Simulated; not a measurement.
Timings for CH2AlBrTe: MP2 and CCSD(T)

CH2AlBrTe (SMILES Br[CH2][Al+][Te-]) has 6 atoms, and is taken here as neutral and with spin multiplicity 1. A run at the CCSD(T)/def2-SVP level (100 basis functions) took 24 s, on 1 thread of an Arm Neoverse V1. Every run below took under a minute.

Neighbour distances: Al–Te 2.36 Å, C–Br 2.01 Å, Al–C 1.98 Å, C–H 1.11 Å. Single points, computed with an electronic-structure code. Settings: core potential. Each run used 1 thread of an Arm Neoverse V1.

Method   Basis                       Energy (hartree)  Correlation energy (hartree)  Wall time  Notes
MP2      def2-TZVPP (199 functions)  −3121.39576       −0.96937                      13 s       19 frozen orbitals
CCSD(T)  def2-SVP (100 functions)    −3120.55432       −0.58143                      24 s       19 frozen orbitals

No cost ratio is given, since the runs differ in settings.

The CCSD(T)/def2-SVP run was launched with:
    dft run input.yaml --threads 1 --pin off --max-ram 2610MiB --events-out events.jsonl --progress --plain --runs-dir runs

Times are wall-clock times, each measured once on a shared host, where other jobs can slow it. The times of the program are those of a development build of December 2026. Unless noted, its times include a search for a lower state from other starts. Results belong to these settings; their convergence is not shown here.
